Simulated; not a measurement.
# How long does HSE06 take for C2B3?

C2B3 has 5 atoms, and is taken here as neutral and with spin multiplicity 2. A run at the HSE06-D4/def2-TZVP level (155 basis functions) took 1.8 s, on 4 threads of an Arm Neoverse V2, building on an earlier run.

Neighbour distances: C–C 1.31 Å, B–C 1.49 to 1.59 Å, B–B 1.56 to 1.77 Å. Single points, computed with an electronic-structure code. Settings: def2-TZVP (155 functions); unrestricted; no search from other starts; started from an earlier run. Each run used 4 threads of an Arm Neoverse V2.
- PBE-D4 (also forces): 2.1 s; energy −150.30334 hartree, dipole 1.29 D
- r²SCAN-D4: 3.2 s; energy −150.41852 hartree
- HSE06-D4: 1.8 s; energy −150.29499 hartree
- LC-ωPBE: 3.5 s; energy −150.33919 hartree
- PBE0-D4: 2.0 s; energy −150.30423 hartree

No ratio to PBE-D4 is drawn for the higher levels, since the runs differ in settings. ⟨S²⟩ of the unrestricted determinant reaches 1.57, against 0.75 for a pure spin state.

The HSE06-D4 run was launched with `dft run in.yaml --threads 4 --pin off --events-out ev --progress --plain --max-ram 3916MiB`.

Times are wall-clock times, each measured once on a shared host, where other jobs can slow it. The times of the program are those of a development build of December 2026. The results hold for the settings shown, and need not be converged.
